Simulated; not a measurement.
# The cost of calculations on GaPO2

GaPO2 (SMILES [O+]#P.[O+]#[Ga-2]) has 4 atoms, and is taken here as neutral and with spin multiplicity 1. A run at the r²SCAN-D4/def2-SVP level (78 basis functions) finished in 1.9 s, on 1 thread of an Intel Xeon Platinum 8375C (Ice Lake).

Neighbour distances: Ga–O 1.69 Å, P–O 1.44 Å. No bond of normal length joins GaO and PO, which come within 1.84 Å. Single points, computed with an electronic-structure code. Each one ran with 1 thread of an Intel Xeon Platinum 8375C (Ice Lake).

| Method | Basis | Energy (hartree) | HOMO–LUMO gap (eV) | Wall time | Notes |
| --- | --- | --- | --- | --- | --- |
| r²SCAN-D4 | def2-SVP (78 functions) | −2415.95963 | 0.60 | 1.9 s | no search from other starts |
| HF | STO-3G (37 functions) | −2385.24260 | – | 0.91 s |  |

No ratio is drawn from the two times, since the runs differ in settings.

The r²SCAN-D4/def2-SVP run was launched with `dft run input.yaml --threads 1 --pin off --max-ram 2610MiB --events-out events.jsonl --progress --plain --runs-dir runs`.

Each time is the wall time of a single run on a host shared with other jobs, which makes it rough. The times of the program are those of a development build of December 2026. Unless noted, its times include a search for a lower state from other starts. The results hold for the settings shown, and need not be converged.
